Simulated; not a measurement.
The cost of calculations on CH6AlCl

CH6AlCl has 9 atoms, and is taken here as neutral and with spin multiplicity 1. A run at the CCSD(T)/def2-TZVPP level (199 basis functions) finished in 41 s, on 2 threads of an Arm Neoverse V1. Every run below took under a minute.

Neighbour distances include: Al–Cl 2.66 Å, Al–C 1.97 Å, Cl–H 1.28 Å, Al–H 1.59 Å. Single points, computed with an electronic-structure code. Each one ran with 2 threads of an Arm Neoverse V1.

Method     Basis                       Energy (hartree)  Correlation energy (hartree)  HOMO–LUMO gap (eV)  Wall time  Notes
BLYP-D4    def2-TZVPP (199 functions)  −744.35073        –                             –                   2.2 s
PBE-D4     def2-TZVPP (199 functions)  −743.98270        –                             –                   2.1 s
B97M-V     def2-TZVPP (199 functions)  −744.20415        –                             –                   9.5 s
r²SCAN-D4  def2-TZVPP (199 functions)  −744.28763        –                             –                   4.4 s
HF         STO-3G (29 functions)       −734.46175        –                             –                   0.10 s
B3LYP-D4   def2-TZVPP (199 functions)  −744.43095        –                             –                   2.5 s
PBE0-D4    def2-TZVPP (199 functions)  −744.05534        –                             7.22                2.7 s
ωB97M-V    def2-TZVPP (199 functions)  −744.29422        –                             –                   9.0 s
PBE-QIDH   def2-TZVPP (199 functions)  −743.87646        –                             –                   5.0 s      11 frozen orbitals
MP2        def2-QZVPP (377 functions)  −743.34792        −0.51975                      –                   17 s       11 frozen orbitals
RPA@PBE    def2-TZVPP (199 functions)  −743.63487        −0.86470                      –                   4.5 s      11 frozen orbitals
CCSD(T)    def2-TZVPP (199 functions)  −743.35798        −0.55213                      –                   41 s       11 frozen orbitals

With matching settings and hardware, PBE-QIDH/def2-TZVPP took about 2.3 times as long as PBE-D4/def2-TZVPP, RPA@PBE/def2-TZVPP about 2.1 times and CCSD(T)/def2-TZVPP about 19 times. No ratio to PBE-D4/def2-TZVPP is drawn for MP2/def2-QZVPP, since the runs differ in settings.

The CCSD(T)/def2-TZVPP run was launched with:
    dft run in.yaml --threads 2 --pin off --events-out ev --progress --plain --max-ram 4352MiB

Times are wall-clock times, each measured once on a shared host, where other jobs can slow it. The times of the program are those of a development build of December 2026. Unless noted, its times include a search for a lower state from other starts. Results belong to these settings; their convergence is not shown here.
